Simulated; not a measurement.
# C2H5BO at 2 levels of theory: results, times and hardware

C2H5BO (SMILES CC1BO1) has 9 atoms, and is taken here as neutral and with spin multiplicity 3, which need not be its ground state. A run at the B2GP-PLYP/pcseg-2 level (190 basis functions) needed 20 s, on 2 threads of an Arm Neoverse V2. Every run below took under a minute.

Neighbour distances include: C–O 1.51 Å, B–O 1.33 Å, C–C 1.50 Å, B–C 1.51 Å. Single point with forces, run with an electronic-structure code. Settings: pcseg-2 (190 functions); unrestricted. B2GP-PLYP (4 frozen orbitals) took 20 s on 2 threads of an Arm Neoverse V2. Result: energy −178.96112 hartree.

Another geometry was used too. Neighbour distances include: C–O 1.45 Å, B–O 1.17 Å, C–C 1.58 Å, B–C 1.44 Å. The geometry need not be a minimum. Single point, computed with an electronic-structure code. Settings: def2-mTZVPP (106 functions); unrestricted. r²SCAN50 took 4.1 s on 2 threads of an Arm Neoverse V2. Result: energy −178.91989 hartree.

The B2GP-PLYP/pcseg-2 run was launched with `dft run in.yaml --threads 2 --pin off --events-out ev --progress --plain --max-ram 4352MiB`.

Times are wall-clock times, each measured once on a shared host, where other jobs can slow it. The times of the program are those of a development build of December 2026. Unless noted, its times include a search for a lower state from other starts. The results hold for the settings shown, and need not be converged.
